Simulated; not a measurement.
# CH7SbSn at 2 levels of theory: results, times and hardware

CH7SbSn (SMILES [CH3][SnH2][SbH2]) has 10 atoms, and is taken here as neutral and with spin multiplicity 3, which need not be its ground state. A run at the PBE0/def2-TZVPD level (212 basis functions) finished in 16 s, on 2 threads of an Intel Xeon at 2.7 GHz. Every run below took under a minute.

Neighbour distances include: Sn–Sb 2.84 Å, Sn–C 2.18 Å, Sb–H 1.72 to 1.73 Å, Sn–H 1.73 Å. Single point, run with an electronic-structure code. Settings: def2-TZVPD (212 functions); unrestricted; core potential. PBE0 took 16 s on 2 threads of an Intel Xeon at 2.7 GHz. Result: energy −496.68056 hartree.

Another geometry was used too. Neighbour distances include: Sn–Sb 2.77 Å, Sn–C 2.19 Å, Sb–H 1.70 Å, Sn–H 1.70 Å. Single point, computed with an electronic-structure code. Settings: def2-SVP (101 functions); unrestricted; no search from other starts; core potential. r²SCAN-D4 took 4.2 s on 2 threads of an Intel Xeon at 2.7 GHz. Result: energy −496.79126 hartree.

The PBE0/def2-TZVPD run was launched with `dft run input.yaml --threads 2 --pin off --max-ram 4350MiB --events-out events.jsonl --progress --plain --runs-dir runs`.

Each time is the wall time of a single run on a shared host, where other jobs can slow it. The program was a development build of December 2026, and later builds may differ in speed. Unless noted, its times include a search for a lower state from other starts. The results hold for the settings shown, and need not be converged.
